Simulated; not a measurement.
GaGeSiHCl: results and run times by method

GaGeSiHCl has 5 atoms, and is taken here with a charge of +1 and with spin multiplicity 3, which need not be its ground state. A run at the r²SCAN-D4/def2-SVP level (105 basis functions) took 5.4 s, on 1 thread of an Intel Xeon 6975P-C (Granite Rapids). Every run below took under a minute.

Neighbour distances: Ge–Cl 2.31 Å, Ga–Cl 2.49 Å, Ge–Si 2.43 Å, Si–H 1.50 Å. Single points, run with an electronic-structure code. Settings: unrestricted. Hardware for each run: 1 thread of an Intel Xeon 6975P-C (Granite Rapids).

Method     Basis                     Energy (hartree)  Wall time  Notes
r²SCAN-D4  def2-SVP (105 functions)  −4751.07779       5.4 s      no search from other starts
HF         STO-3G (55 functions)     −4693.29920       37 s

No cost ratio is given, since the runs differ in settings. ⟨S²⟩ of the unrestricted determinant reaches 2.89, against 2.00 for a pure spin state.

The r²SCAN-D4/def2-SVP run was launched with:
    dft run input.yaml --threads 1 --pin off --max-ram 2610MiB --events-out events.jsonl --progress --plain --runs-dir runs

Each time is the wall time of a single run on a shared host, where other jobs can slow it. The times of the program are those of a development build of December 2026. Unless noted, its times include a search for a lower state from other starts. The results hold for the settings shown, and need not be converged.
